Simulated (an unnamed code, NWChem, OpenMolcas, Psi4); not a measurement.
# CH2BN: results and run times by method

CH2BN has 5 atoms, and is taken here with a charge of +1 and with spin multiplicity 2. A run at the CCSD(T)/def2-TZVP level (105 basis functions) finished in 68 s in the unnamed code, on 1 thread of an Arm Neoverse V2. Every run below took under five minutes.

Neighbour distances: C–N 1.15 Å, B–C 1.52 Å, B–H 1.19 Å. Single points, computed with the unnamed code. Settings: unrestricted.

| Method | Basis | Energy (hartree) | Correlation energy (hartree) | Wall time | Hardware | Notes |
| --- | --- | --- | --- | --- | --- | --- |
| PBE | def2-TZVP (105 functions) | −118.30684 | – | 9.6 s | 1 thread, Arm Neoverse V2 |  |
| SVWN5 | def2-TZVP (105 functions) | −117.35783 | – | 5.7 s | 1 thread, Arm Neoverse V2 |  |
| r²SCAN | def2-TZVP (105 functions) | −118.39005 | – | 21 s | 1 thread, Arm Neoverse V2 |  |
| HF | def2-TZVP (105 functions) | −117.77325 | – | 6.9 s | 1 thread, Arm Neoverse V2 |  |
| HSE06 | def2-TZVP (105 functions) | −118.29968 | – | 9.9 s | 1 thread, Arm Neoverse V2 |  |
| PBE0 | def2-TZVP (105 functions) | −118.30602 | – | 9.0 s | 1 thread, Arm Neoverse V2 |  |
| ωB97M-V | def2-TZVP (105 functions) | −118.41117 | – | 64 s | 1 thread, Arm Neoverse V2 |  |
| B2PLYP | def2-TZVP (105 functions) | −118.35353 | – | 16 s | 1 thread, Arm Neoverse V2 | 3 frozen orbitals |
| MP2 | def2-TZVP (105 functions) | −118.12603 | −0.35277 | 6.9 s | 1 thread, Arm Neoverse V2 | 3 frozen orbitals |
| RPA@PBE | def2-TZVP (105 functions) | −118.39822 | −0.68239 | 17 s | 1 thread, Arm Neoverse V2 | 3 frozen orbitals |
| CCSD(T) | def2-TZVP (105 functions) | −118.18506 | −0.41181 | 68 s | 1 thread, Arm Neoverse V2 | 3 frozen orbitals |
| CCSDT | STO-3G (17 functions) | −116.44719 | −0.18214 | 1.6 s | 1 thread, Arm Neoverse V1 | 3 frozen orbitals |
| CCSDT(Q) | STO-3G (17 functions) | −116.44807 | −0.18303 | 1.9 s | 1 thread, Arm Neoverse V1 | 3 frozen orbitals |
| CCSDTQ | STO-3G (17 functions) | −116.44816 | −0.18311 | 69 s | 1 thread, Arm Neoverse V1 | 3 frozen orbitals |
| full CI | STO-3G (17 functions) | −116.44833 | – | 3.3 min | 1 thread, Arm Neoverse V1 | 3 frozen orbitals |

No ratio to PBE/def2-TZVP is drawn for the higher levels, because of different hardware or settings or searches for a lower state. ⟨S²⟩ of the unrestricted determinant reaches 1.13, against 0.75 for a pure spin state. MP2/def2-TZVP gives 86 % of the correlation energy of CCSD(T)/def2-TZVP. The T1 diagnostic reaches 0.058, so coupled cluster is less dependable here than usual.

The geometry is the same as above. Single points, run with OpenMolcas 26.06. Settings: def2-TZVP (105 functions); unrestricted. Each run used 1 thread of an Intel Xeon 6975P-C (Granite Rapids).

| Method | Energy (hartree) |
| --- | --- |
| PBE | −118.30684 |
| r²SCAN | −118.39005 |
| HF | −117.77325 |
| PBE0 | −118.30602 |

The geometry is the same as above. Single points with forces, computed with Psi4 1.11. Settings: unrestricted.

| Method | Basis | Energy (hartree) | Hardware | Notes |
| --- | --- | --- | --- | --- |
| PBE | def2-TZVP (105 functions) | −118.30684 | 1 thread, Intel Xeon Platinum 8275CL (Skylake/Cascade Lake) |  |
| TPSS | def2-TZVP (105 functions) | −118.49505 | 1 thread, Intel Xeon Platinum 8275CL (Skylake/Cascade Lake) |  |
| B3LYP | 6-31G* (49 functions) | −118.42730 | 1 thread, Intel Xeon Platinum 8488C (Sapphire Rapids) | Cartesian functions |

No ratio to PBE/def2-TZVP is drawn for TPSS/def2-TZVP or B3LYP/6-31G*, since the runs differ in hardware or settings.

The geometry is the same as above. Single points, computed with NWChem 7.3.0. Settings: def2-TZVP (105 functions); unrestricted. Hardware for each run: 1 thread of an Intel Xeon at 2.3 GHz.

| Method | Energy (hartree) | Correlation energy (hartree) | Notes |
| --- | --- | --- | --- |
| PBE | −118.30684 | – |  |
| HF | −117.77325 | – |  |
| B3LYP | −118.46999 | – |  |
| MP2 | −118.12603 | −0.35277 | 3 frozen orbitals |

At the same numerical settings on the same kind of machine, B3LYP took about as long as PBE. No ratio to PBE is drawn for MP2, since the runs differ in settings.

The CCSD(T)/def2-TZVP run was launched with `dft run input.yaml --threads 1 --pin off --max-ram 3480MiB --events-out events.jsonl --progress --plain --runs-dir runs`.

Times are wall-clock times, each measured once on a shared host, where other jobs can slow it. The times of the unnamed code are those of a development build of December 2026. Unless noted, its times include a search for a lower state from other starts. The results hold for the settings shown, and need not be converged.
